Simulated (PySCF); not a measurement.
How long does CCSD(T) take for C2H5Cl3Hf?

C2H5Cl3Hf has 11 atoms, and is taken here as neutral and with spin multiplicity 1. A run at the CCSD(T)/def2-SVP level (139 basis functions) needed 6.8 min in PySCF, on 2 threads of an Arm Neoverse V1.

Neighbour distances: Hf–Cl 2.33 Å, Hf–C 2.18 to 3.13 Å, C–C 1.53 Å, C–H 1.09 to 1.10 Å. Single points, run with PySCF 2.14.0. Settings: density fitting; core potential. Each one ran with 2 threads of an Arm Neoverse V1.

Method     Basis                       Energy (hartree)  Correlation energy (hartree)  HOMO–LUMO gap (eV)  Dipole (D)  Wall time  Notes
PBE-D4     def2-TZVPP (314 functions)  −1507.51971       –                             4.06                1.43        50 s
SVWN5      def2-TZVPP (314 functions)  −1502.86123       –                             3.91                1.51        41 s
r²SCAN-D4  def2-TZVPP (314 functions)  −1508.05945       –                             4.54                1.50        1.8 min
B3LYP-D4   def2-TZVPP (314 functions)  −1508.25213       –                             5.79                1.39        51 s
PBE0-D4    def2-TZVPP (314 functions)  −1507.61254       –                             6.21                1.43        50 s
ωB97M-V    def2-TZVPP (314 functions)  −1507.97535       –                             10.55               1.28        3.1 min
PBE-QIDH   def2-TZVPP (314 functions)  −1507.26619       –                             –                   –           53 s       17 frozen orbitals
MP2        def2-TZVPP (314 functions)  −1506.19685       −1.23741                      –                   –           21 s       17 frozen orbitals
CCSD(T)    def2-SVP (139 functions)    −1505.38017       −0.99316                      –                   –           6.8 min    17 frozen orbitals

On like hardware and at like settings, ωB97M-V/def2-TZVPP took about 3.8 times as long as PBE-D4/def2-TZVPP, PBE-QIDH/def2-TZVPP about 1.1 times and MP2/def2-TZVPP about 0.42 times. A ratio under one can come from fewer iterations or a quieter host. No ratio to PBE-D4/def2-TZVPP is drawn for CCSD(T)/def2-SVP, since the runs differ in settings.

The CCSD(T)/def2-SVP run was launched with:
    python input.py

Each time is the wall time of a single run on a host shared with other jobs, which makes it rough. The results hold for the settings shown, and need not be converged.
